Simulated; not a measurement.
# Timings for CHGaN: PBE, CCSDT(Q) and more

CHGaN has 4 atoms, and is taken here with a charge of +1 and with spin multiplicity 3, which need not be its ground state. A run at the CCSDT(Q)/cc-pVTZ level (117 basis functions) needed 38 s, on one NVIDIA H100 GPU and 2 threads of an AMD EPYC 7R13 (Zen 3). Every run below took under a minute.

Neighbour distances: Ga–N 2.36 Å, Ga–C 1.94 Å, C–N 1.25 Å, C–H 1.10 Å. Single points, computed with an electronic-structure code.

| Method | Basis | Energy (hartree) | Correlation energy (hartree) | Wall time | Hardware | Notes |
| --- | --- | --- | --- | --- | --- | --- |
| PBE | cc-pVTZ (117 functions) | −2017.56833 | – | 3.5 s | 1 × NVIDIA H100 + 2 threads, AMD EPYC 7R13 (Zen 3) | unrestricted |
| r²SCAN | cc-pVTZ (117 functions) | −2017.90697 | – | 5.5 s | 1 × NVIDIA H100 + 2 threads, AMD EPYC 7R13 (Zen 3) | unrestricted; also forces |
| HF | cc-pVTZ (117 functions) | −2015.87188 | – | 9.5 s | 1 thread, AMD EPYC 7R13 (Zen 3) | unrestricted |
| B3LYP | cc-pVTZ (117 functions) | −2018.02020 | – | 2.9 s | 1 × NVIDIA H100 + 2 threads, AMD EPYC 7R13 (Zen 3) | unrestricted |
| BHLYP | cc-pVTZ (117 functions) | −2017.89575 | – | 12 s | 1 × NVIDIA H100 + 2 threads, AMD EPYC 7R13 (Zen 3) | unrestricted |
| PBE0 | cc-pVTZ (117 functions) | −2017.60694 | – | 4.3 s | 1 × NVIDIA H100 + 2 threads, AMD EPYC 7R13 (Zen 3) | unrestricted; also forces |
| B2PLYP | cc-pVTZ (117 functions) | −2017.48752 | – | 15 s | 1 × NVIDIA H100 + 2 threads, AMD EPYC 7R13 (Zen 3) | 16 frozen orbitals; unrestricted |
| MP2 | 6-31G (49 functions) | −2015.79448 | −0.37001 | 4.7 s | 1 thread, Arm Neoverse V1 | 11 frozen orbitals; restricted open-shell; also forces |
| RPA@PBE | cc-pVTZ (117 functions) | −2016.42143 | −0.60056 | 17 s | 1 × NVIDIA H100 + 2 threads, AMD EPYC 7R13 (Zen 3) | 16 frozen orbitals; unrestricted |
| SC-NEVPT2(10,10) | cc-pVDZ (60 functions) | −2016.05508 | – | 47 s | 1 thread, Arm Neoverse V1 | frozen core; restricted open-shell |
| CCSD(T) | cc-pVTZ (117 functions) | −2016.25461 | −0.39352 | 21 s | 1 × NVIDIA H100 + 2 threads, AMD EPYC 7R13 (Zen 3) | 16 frozen orbitals; restricted open-shell; also forces |
| CCSDT(Q) | cc-pVTZ (117 functions) | −2016.25748 | −0.38558 | 38 s | 1 × NVIDIA H100 + 2 threads, AMD EPYC 7R13 (Zen 3) | 16 frozen orbitals; unrestricted |

No ratio to PBE/cc-pVTZ is drawn for the higher levels, because of different hardware or settings or searches for a lower state. The T1 diagnostic reaches 0.048, so coupled cluster is less dependable here than usual.

The CCSDT(Q)/cc-pVTZ run was launched with `dft run in.yaml --threads 2 --pin off --events-out ev --progress --plain --max-ram 24576MiB --backend cuda --devices 0, --max-vram 18GiB`.

Times are wall-clock times, each measured once on a shared host, where other jobs can slow it. Other jobs may have used the GPU too. The program was a development build of December 2026, and later builds may differ in speed. Unless noted, its times include a search for a lower state from other starts. Results belong to these settings; their convergence is not shown here.
